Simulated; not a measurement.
# CH3BClSn at 3 levels of theory: results, times and hardware

CH3BClSn (SMILES Cl[B+][CH2][SnH]) has 7 atoms, and is taken here with a charge of +1 and with spin multiplicity 1. A run at the CCSD(T)/def2-SVP level (87 basis functions) took 15 s, on 1 thread of an Intel Xeon at 2.5 GHz (Skylake/Cascade Lake).

Neighbour distances include: Sn–C 2.38 Å, B–Cl 1.65 Å, B–C 1.44 Å, Sn–H 1.79 Å. Single points, run with an electronic-structure code. Settings: core potential. Each one ran with 1 thread of an Intel Xeon at 2.5 GHz (Skylake/Cascade Lake).
- MP2 (def2-TZVPP, 196 functions; 11 frozen orbitals): 17 s; energy −737.68313 hartree, correlation energy −0.73963 hartree
- CCSD(T) (def2-SVP, 87 functions; 11 frozen orbitals): 15 s; energy −737.19925 hartree, correlation energy −0.49130 hartree

No ratio is drawn from the two times, since the runs differ in settings.

Another geometry was used too. Neighbour distances include: Sn–C 2.45 Å, B–Cl 1.57 Å, B–C 1.46 Å, Sn–H 1.83 Å. Single point, computed with an electronic-structure code. Settings: def2-SVP (87 functions); no search from other starts; core potential. r²SCAN-D4 took 4.5 s on 1 thread of an Intel Xeon at 2.5 GHz (Skylake/Cascade Lake). Result: energy −738.79857 hartree.

The CCSD(T)/def2-SVP run was launched with `dft run input.yaml --threads 1 --pin off --max-ram 2610MiB --events-out events.jsonl --progress --plain --runs-dir runs`.

Times are wall-clock times, each measured once on a shared host, where other jobs can slow it. The program was a development build of December 2026, and later builds may differ in speed. Unless noted, its times include a search for a lower state from other starts. Results belong to these settings; their convergence is not shown here.
